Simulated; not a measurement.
# BNH4S2: results and run times by method

BNH4S2 (SMILES BNSS) has 8 atoms, and is taken here as neutral and with spin multiplicity 1. A run at the r²SCAN-D4/def2-SVP level (84 basis functions) took 1.4 s, on 2 threads of an Intel Xeon at 2.7 GHz. Every run below took under ten seconds.

Neighbour distances include: S–S 2.04 Å, N–S 1.71 Å, B–N 1.39 Å, S–H 1.34 Å. Single points, computed with an electronic-structure code. Each one ran with 2 threads of an Intel Xeon at 2.7 GHz.

| Method | Basis | Energy (hartree) | Wall time | Notes |
| --- | --- | --- | --- | --- |
| r²SCAN-D4 | def2-SVP (84 functions) | −877.98534 | 1.4 s | no search from other starts |
| HF | STO-3G (32 functions) | −866.81309 | 0.24 s |  |

No ratio is drawn from the two times, since the runs differ in settings.

The r²SCAN-D4/def2-SVP run was launched with `dft run input.yaml --threads 2 --pin off --max-ram 4350MiB --events-out events.jsonl --progress --plain --runs-dir runs`.

Times are wall-clock times, each measured once on a host shared with other jobs, which makes it rough. The times of the program are those of a development build of December 2026. Unless noted, its times include a search for a lower state from other starts. The results hold for the settings shown, and need not be converged.
